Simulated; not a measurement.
# How long does r²SCAN take for Ga4SbAs3?

The system is a periodic cell of composition Ga4SbAs3. A relaxation of cell and atoms at the r²SCAN level (16 atoms, 4×4×4 k mesh) took 5.1 min, on 8 threads of an Arm Neoverse V2. Every run below took under ten minutes.

Starting cell: 16 atoms, space group P1, edges of 7.059, 7.059 and 8.151 Å, angles of 90°, 106.8° and 99.6°, 23.93 Å³ per atom. Relaxations of cell and atoms, computed with an electronic-structure code. Settings: a 4×4×4 k mesh; no spin polarisation. Hardware for each run: 8 threads of an Arm Neoverse V2.

| Method | Basis | Relaxed volume (Å³/atom) | Gap (eV) | Wall time |
| --- | --- | --- | --- | --- |
| LDA | PAW (an earlier set), 420 eV | 23.34 | 0.23 | 2.1 min |
| PBE | PAW (an earlier set), 420 eV | 25.21 | none | 2.8 min |
| r²SCAN | PAW (an earlier set), 500 eV | 24.16 | 0.67 | 5.1 min |

No ratio to PBE is drawn for r²SCAN, since the runs differ in settings.

The r²SCAN run was launched with `dft run input.yaml --threads 8 --pin off --max-ram 22528MiB --backend cpu --events-out ev --progress --plain --runs-dir out`.

Times are wall-clock times, each measured once on a host shared with other jobs, which makes it rough. The program was a development build of December 2026, and later builds may differ in speed. Gaps are read on the k mesh, which can miss the band edges. Results belong to these settings; their convergence is not shown here.
